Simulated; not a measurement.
# What HF and r²SCAN cost for CH3AlClFGe

CH3AlClFGe has 8 atoms, and is taken here as neutral and with spin multiplicity 1. A run at the r²SCAN-D4/def2-SVP level (111 basis functions) finished in 2.1 s, on 2 threads of an Intel Xeon Platinum 8259CL (Cascade Lake).

Neighbour distances include: Ge–F 1.82 Å, Ge–C 2.03 Å, Al–Cl 2.02 Å, Al–C 1.99 Å. Single points, computed with an electronic-structure code. Each one ran with 2 threads of an Intel Xeon Platinum 8259CL (Cascade Lake).

| Method | Basis | Energy (hartree) | HOMO–LUMO gap (eV) | Wall time | Notes |
| --- | --- | --- | --- | --- | --- |
| r²SCAN-D4 | def2-SVP (111 functions) | −2918.76119 | 2.94 | 2.1 s | no search from other starts |
| HF | STO-3G (49 functions) | −2882.61298 | – | 0.40 s |  |

No cost ratio is given, since the runs differ in settings.

The r²SCAN-D4/def2-SVP run was launched with `dft run input.yaml --threads 2 --pin off --max-ram 4350MiB --events-out events.jsonl --progress --plain --runs-dir runs`.

Each time is the wall time of a single run on a shared host, where other jobs can slow it. The times of the program are those of a development build of December 2026. Unless noted, its times include a search for a lower state from other starts. The results hold for the settings shown, and need not be converged.
